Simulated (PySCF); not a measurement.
# The cost of calculations on Sm4S4

Sm4S4 has 8 atoms, and is taken here as neutral and with spin multiplicity 1. A run at the B3LYP level (196 basis functions) took 27 s in PySCF, on 4 threads of an Arm Neoverse V2, building on an earlier run.

Neighbour distances: Sm–Sm 3.96 Å, Sm–S 2.85 Å. Single points with forces, computed with PySCF 2.14.0. Settings: Sm lcecp-0-SVP with ECP52, S def2-SVP (196 functions); density fitting; 6 f electrons in the core, outside the multiplicity; started from an earlier run. Hardware for each run: 4 threads of an Arm Neoverse V2.

| Method | Energy (hartree) | HOMO–LUMO gap (eV) | Wall time |
| --- | --- | --- | --- |
| TPSS | −1708.35569 | 3.11 | 26 s |
| r²SCAN | −1708.19379 | 3.54 | 26 s |
| B3LYP | −1708.32364 | 3.91 | 27 s |
| ωB97X | −1708.25374 | 7.86 | 42 s |

No ratio to TPSS is drawn for B3LYP or ωB97X, because of a start from an earlier run.

The B3LYP run was launched with `OMP_NUM_THREADS=4 python run.py`.

Each time is the wall time of a single run on a shared host, where other jobs can slow it. The results hold for the settings shown, and need not be converged.
